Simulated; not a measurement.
# AlH2SOF: results and run times by method

AlH2SOF (SMILES [OH][Al]([F])[SH]) has 6 atoms, and is taken here as neutral and with spin multiplicity 3, which need not be its ground state. A run at the B3LYP/6-31G* level (72 basis functions) took 6.0 s, on 1 thread of an AMD EPYC 9R45 (Zen 5). Every run below took under ten seconds.

Neighbour distances include: Al–S 2.17 Å, Al–F 1.64 Å, Al–O 1.68 Å, S–H 1.34 Å. Single points, computed with an electronic-structure code. Settings: unrestricted. Each run used 1 thread of an AMD EPYC 9R45 (Zen 5).

| Method | Basis | Energy (hartree) | Wall time |
| --- | --- | --- | --- |
| HF | 3-21G (48 functions) | −810.61828 | 1.2 s |
| B3LYP | 6-31G* (72 functions) | −816.84761 | 6.0 s |

No cost ratio is given, since the runs differ in settings.

The B3LYP/6-31G* run was launched with `dft run job.yaml --threads 1 --pin off --max-ram 2610MiB --events-out events.jsonl --progress --plain --runs-dir runs`.

Each time is the wall time of a single run on a host shared with other jobs, which makes it rough. The program was a development build of December 2026, and later builds may differ in speed. Unless noted, its times include a search for a lower state from other starts. The results hold for the settings shown, and need not be converged.
